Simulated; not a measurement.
What HF and r²SCAN cost for C6H6F2

C6H6F2 (SMILES FC1=CCCC=C1F) has 14 atoms, and is taken here as neutral and with spin multiplicity 1. A run at the r²SCAN-D4/def2-SVP level (142 basis functions) needed 7.8 s, on 2 threads of an AMD EPYC (Zen 3).

Neighbour distances: C–F 1.35 Å, C–C 1.33 to 1.53 Å, C–H 1.08 to 1.10 Å. Single points, computed with an electronic-structure code. Each one ran with 2 threads of an AMD EPYC (Zen 3).

Method     Basis                     Energy (hartree)  HOMO–LUMO gap (eV)  Wall time  Notes
r²SCAN-D4  def2-SVP (142 functions)  −431.34387        3.79                7.8 s      no search from other starts
HF         STO-3G (46 functions)     −423.95561        –                   1.4 s

No cost ratio is given, since the runs differ in settings.

The r²SCAN-D4/def2-SVP run was launched with:
    dft run input.yaml --threads 2 --pin off --max-ram 5220MiB --events-out events.jsonl --progress --plain --runs-dir runs

Each time is the wall time of a single run on a shared host, where other jobs can slow it. The program was a development build of December 2026, and later builds may differ in speed. Unless noted, its times include a search for a lower state from other starts. The results hold for the settings shown, and need not be converged.
